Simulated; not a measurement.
# How long does CCSD(T) take for C3H9NO2Si?

C3H9NO2Si (SMILES N[Si](O)(O)C1CC1) has 16 atoms, and is taken here as neutral and with spin multiplicity 1. A run at the CCSD(T)/def2-SVP level (147 basis functions) finished in 41 s, on 4 threads of an Arm Neoverse V1. Every run below took under a minute.

Neighbour distances include: Si–O 1.67 Å, Si–N 1.72 Å, Si–C 1.86 Å, C–C 1.50 to 1.52 Å. Single points, computed with an electronic-structure code. Hardware for each run: 4 threads of an Arm Neoverse V1.

| Method | Basis | Energy (hartree) | Correlation energy (hartree) | Wall time | Notes |
| --- | --- | --- | --- | --- | --- |
| MP2 | def2-TZVPP (354 functions) | −613.54969 | −1.32042 | 11 s | 11 frozen orbitals |
| CCSD(T) | def2-SVP (147 functions) | −612.86468 | −1.13770 | 41 s | 11 frozen orbitals |

No cost ratio is given, since the runs differ in settings.

Another geometry was used too. Neighbour distances include: Si–O 1.63 to 1.64 Å, Si–N 1.73 Å, Si–C 1.88 Å, C–C 1.49 to 1.50 Å. Single point, run with an electronic-structure code. Settings: def2-SVP (147 functions); no search from other starts. r²SCAN-D4 took 2.4 s on 4 threads of an Arm Neoverse V1. Result: energy −613.99520 hartree.

The CCSD(T)/def2-SVP run was launched with `dft run input.yaml --threads 4 --pin off --max-ram 7830MiB --events-out events.jsonl --progress --plain --runs-dir runs`.

Times are wall-clock times, each measured once on a host shared with other jobs, which makes it rough. The times of the program are those of a development build of December 2026. Unless noted, its times include a search for a lower state from other starts. The results hold for the settings shown, and need not be converged.
